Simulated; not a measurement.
# What r²SCAN and CCSD(T) cost for C2H3AlN

C2H3AlN (SMILES N#C[CH2][AlH]) has 7 atoms, and is taken here as neutral and with spin multiplicity 2. A run at the CCSD(T)/def2-SVP level (75 basis functions) took 7.8 s, on 1 thread of an Arm Neoverse V2. Every run below took under ten seconds.

Neighbour distances include: Al–C 2.04 Å, C–N 1.18 Å, C–C 1.45 Å, Al–H 1.62 Å. Single points, run with an electronic-structure code. Settings: unrestricted. Each run used 1 thread of an Arm Neoverse V2.

| Method | Basis | Energy (hartree) | Correlation energy (hartree) | Dipole (D) | Wall time | Notes |
| --- | --- | --- | --- | --- | --- | --- |
| PBE0 | def2-TZVPD (181 functions) | −374.91197 | – | 4.47 | 9.6 s | also forces |
| MP2 | def2-TZVPP (177 functions) | −374.42501 | −0.56639 | – | 7.8 s | 8 frozen orbitals |
| CCSD(T) | def2-SVP (75 functions) | −374.13394 | −0.51190 | – | 7.8 s | 8 frozen orbitals |

No ratio to PBE0/def2-TZVPD is drawn for MP2/def2-TZVPP or CCSD(T)/def2-SVP, since the runs differ in settings.

Another geometry was used too. Neighbour distances include: Al–C 2.05 Å, C–N 1.15 Å, C–C 1.43 Å, Al–H 1.57 Å. Single point, computed with an electronic-structure code. Settings: def2-SVP (75 functions); unrestricted; no search from other starts. r²SCAN-D4 took 3.6 s on 1 thread of an Arm Neoverse V2. Result: energy −374.84114 hartree.

The CCSD(T)/def2-SVP run was launched with `dft run input.yaml --threads 1 --pin off --max-ram 2610MiB --events-out events.jsonl --progress --plain --runs-dir runs`.

Times are wall-clock times, each measured once on a shared host, where other jobs can slow it. The program was a development build of December 2026, and later builds may differ in speed. Unless noted, its times include a search for a lower state from other starts. The results hold for the settings shown, and need not be converged.
